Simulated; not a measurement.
Timings for AlSiH3ClF: LDA, CCSD(T) and more

AlSiH3ClF (SMILES F[SiH2][AlH][Cl]) has 7 atoms, and is taken here as neutral and with spin multiplicity 1. A run at the CCSD(T)/def2-TZVPP level (199 basis functions) took 18 s, on 2 threads of an Intel Xeon 6975P-C (Granite Rapids).

Neighbour distances include: Al–Cl 2.10 Å, Al–Si 2.46 Å, Si–F 1.61 Å, Si–H 1.49 Å. Single points, computed with an electronic-structure code. Each run used 2 threads of an Intel Xeon 6975P-C (Granite Rapids).

Method      Basis                       Energy (hartree)  Correlation energy (hartree)  HOMO–LUMO gap (eV)  Dipole (D)  Wall time  Notes
LDA         def2-TZVPP (199 functions)  −1089.59877       –                             3.67                –           0.75 s
BLYP-D4     def2-TZVPP (199 functions)  −1093.95849       –                             3.84                –           1.1 s
B97M-V      def2-TZVPP (199 functions)  −1093.67532       –                             4.19                –           4.2 s
r²SCAN-D4   def2-TZVPP (199 functions)  −1093.83570       –                             4.30                1.92        2.6 s      also forces
HSE06-D4    def2-TZVPP (199 functions)  −1093.45414       –                             4.95                –           2.0 s
PBE0-D4     def2-TZVPP (199 functions)  −1093.47898       –                             5.71                –           1.7 s
r²SCAN0-D4  def2-TZVPP (199 functions)  −1093.81194       –                             6.01                –           2.8 s
PBE-QIDH    def2-TZVPP (199 functions)  −1093.20784       –                             –                   –           3.1 s      16 frozen orbitals
MP2         def2-QZVPP (357 functions)  −1092.46488       −0.69072                      –                   –           9.0 s      16 frozen orbitals
RPA@PBE     def2-TZVPP (199 functions)  −1092.75112       −1.06735                      –                   –           2.5 s      16 frozen orbitals
CCSD(T)     def2-TZVPP (199 functions)  −1092.43894       −0.69870                      –                   –           18 s       16 frozen orbitals

At the same numerical settings on the same kind of machine, PBE-QIDH/def2-TZVPP took about 2.7 times as long as BLYP-D4/def2-TZVPP, RPA@PBE/def2-TZVPP about 2.2 times and CCSD(T)/def2-TZVPP about 16 times. No ratio to BLYP-D4/def2-TZVPP is drawn for r²SCAN-D4/def2-TZVPP or MP2/def2-QZVPP, since the runs differ in settings.

The CCSD(T)/def2-TZVPP run was launched with:
    dft run in.yaml --threads 2 --pin off --events-out ev --progress --plain --max-ram 4352MiB

Each time is the wall time of a single run on a shared host, where other jobs can slow it. The times of the program are those of a development build of December 2026. Unless noted, its times include a search for a lower state from other starts. Results belong to these settings; their convergence is not shown here.
